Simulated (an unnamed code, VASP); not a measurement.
# SnSO at 6 levels of theory: results, times and hardware

The system is a slab of composition SnSO. A run at the HSE06 level (3 atoms, 6×6×1 k mesh) needed 19 s in the unnamed code, on one NVIDIA H100 GPU and 2 threads of an AMD EPYC 7R13 (Zen 3).

Cell: 3 atoms, edges of 3.427, 3.427 and 29.111 Å, angles of 90°, 90° and 120°. Single points with forces, stress and bands on a path, computed with the unnamed code. Settings: no spin polarisation.

| Method | Basis | k mesh | Gap (eV) | Largest force (eV/Å) | Wall time | Hardware |
| --- | --- | --- | --- | --- | --- | --- |
| PBE | PAW, 420 eV | 12×12×1 | 0.91 | 0.383 | 8.8 s | 2 threads, Arm Neoverse V1 |
| r²SCAN | PAW, 500 eV | 12×12×1 | 1.27 | 0.001 | 19 s | 2 threads, Arm Neoverse V1 |
| HF | PAW, 420 eV | 6×6×1 | 7.88 | 0.799 | 69 s | 1 × NVIDIA H100 + 2 threads, AMD EPYC 7R13 (Zen 3) |
| HSE06 | PAW, 420 eV | 6×6×1 | 1.80 | 0.168 | 19 s | 1 × NVIDIA H100 + 2 threads, AMD EPYC 7R13 (Zen 3) |
| PBE0 | PAW, 420 eV | 6×6×1 | 2.50 | 0.186 | 44 s | 1 × NVIDIA H100 + 2 threads, AMD EPYC 7R13 (Zen 3) |

No ratio to PBE is drawn for r²SCAN, HSE06 or PBE0, since the runs differ in hardware or settings.

Another structure of this composition, at the start: 3 atoms, edges of 3.463, 3.463 and 29.111 Å, angles of 90°, 90° and 120°. Relaxations of the atoms and part of the cell, computed with the unnamed code. Settings: a 12×12×1 k mesh; no spin polarisation. Each one ran with one NVIDIA H100 GPU and 2 threads of an AMD EPYC 7R13 (Zen 3).

| Method | Basis | Gap (eV) | Wall time |
| --- | --- | --- | --- |
| PBEsol | PAW, 420 eV | 0.80 | 15 s |
| r²SCAN | PAW, 500 eV | 1.27 | 21 s |

No ratio is drawn from the two times, since the runs differ in settings.

Cell: 3 atoms, edges of 3.427, 3.427 and 29.111 Å, angles of 90°, 90° and 120°. Single points with forces and stress, computed with VASP 6.6.1. Settings: plane waves to 520 eV with PAW (O, S, Sn_d); a 6×6×1 k mesh; no spin polarisation.

| Method | Gap (eV) | Largest force (eV/Å) |
| --- | --- | --- |
| PBE | 0.88 | 0.428 |
| r²SCAN | 1.24 | 0.100 |
| HSE06 | 1.77 | 0.198 |

From PBE to HSE06 the gap goes from 0.88 to 1.77 eV.

The starting cell is the same as just above. Relaxation of the atoms and part of the cell, computed with the unnamed code. Settings: plane waves to 420 eV with PAW; a 6×6×1 k mesh; no spin polarisation. HSE06 took 1.8 min on one NVIDIA H100 GPU and 2 threads of an AMD EPYC 7R13 (Zen 3). Result: gap 1.83 eV.

Each step of the HSE06 (VASP) run was launched with `mpirun -np 1 vasp_std > vasp.out`.

Each time is the wall time of a single run on a shared host, where other jobs can slow it. Other jobs may have used the GPU too. The times of the unnamed code are those of a development build of December 2026. Gaps lie between the cell's highest filled and lowest empty level on the k mesh. The results hold for the settings shown, and need not be converged.
